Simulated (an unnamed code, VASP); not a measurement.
# How long does r²SCAN take for PbO2?

The system is a crystal of composition PbO2. A relaxation of cell and atoms at the r²SCAN level (12 atoms, 4×8×8 k mesh) took 12 min in the unnamed code, on 2 threads of an Arm Neoverse V2.

Starting cell: 12 atoms, space group Ama2, edges of 11.154, 4.096 and 4.096 Å, angles of 99.2°, 90° and 90°, 15.39 Å³ per atom. Relaxation of cell and atoms, run with the unnamed code. Settings: plane waves to 500 eV with PAW; a 4×8×8 k mesh; no spin polarisation. r²SCAN took 12 min on 2 threads of an Arm Neoverse V2. Result: relaxed volume 15.16 Å³/atom, no gap.

Another cell: 12 atoms, space group Ama2, edges of 11.296, 3.970 and 3.970 Å, angles of 98.3°, 90° and 90°, 14.69 Å³ per atom. Single point with forces and stress, run with VASP 6.6.1. Settings: plane waves to 520 eV with PAW (O, Pb_d); a 4×10×10 k mesh; no spin polarisation; LDA. Result: no gap, pressure 0.4 GPa, largest force 0.054 eV/Å.

A busy host probably lengthened the run of LDA.

The r²SCAN run was launched with `dft run input.yaml --threads 2 --pin off --max-ram 5120MiB --backend cpu --events-out ev --progress --plain --runs-dir out`.

Times are wall-clock times, each measured once on a shared host, where other jobs can slow it. The unnamed code was a development build of December 2026, and later builds may differ in speed. The results hold for the settings shown, and need not be converged.
